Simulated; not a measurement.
# CH7Si2Zn at 2 levels of theory: results, times and hardware

CH7Si2Zn (SMILES [SiH3]C[SiH+][ZnH]) has 11 atoms, and is taken here with a charge of +1 and with spin multiplicity 1. A run at the r²SCAN-D4/def2-SVP level (116 basis functions) finished in 1.4 s, on 2 threads of an Intel Xeon 6975P-C (Granite Rapids). Every run below took under ten seconds.

Neighbour distances include: Zn–Si 2.47 Å, Si–C 1.88 to 1.95 Å, Zn–H 1.50 Å, Si–H 1.45 to 1.50 Å. Single points, run with an electronic-structure code. Each one ran with 2 threads of an Intel Xeon 6975P-C (Granite Rapids).

| Method | Basis | Energy (hartree) | HOMO–LUMO gap (eV) | Wall time | Notes |
| --- | --- | --- | --- | --- | --- |
| r²SCAN-D4 | def2-SVP (116 functions) | −2399.81743 | 2.57 | 1.4 s | no search from other starts |
| HF | STO-3G (48 functions) | −2369.70935 | – | 1.5 s |  |

No ratio is drawn from the two times, since the runs differ in settings.

The r²SCAN-D4/def2-SVP run was launched with `dft run input.yaml --threads 2 --pin off --max-ram 4350MiB --events-out events.jsonl --progress --plain --runs-dir runs`.

Each time is the wall time of a single run on a host shared with other jobs, which makes it rough. The times of the program are those of a development build of December 2026. Unless noted, its times include a search for a lower state from other starts. Results belong to these settings; their convergence is not shown here.
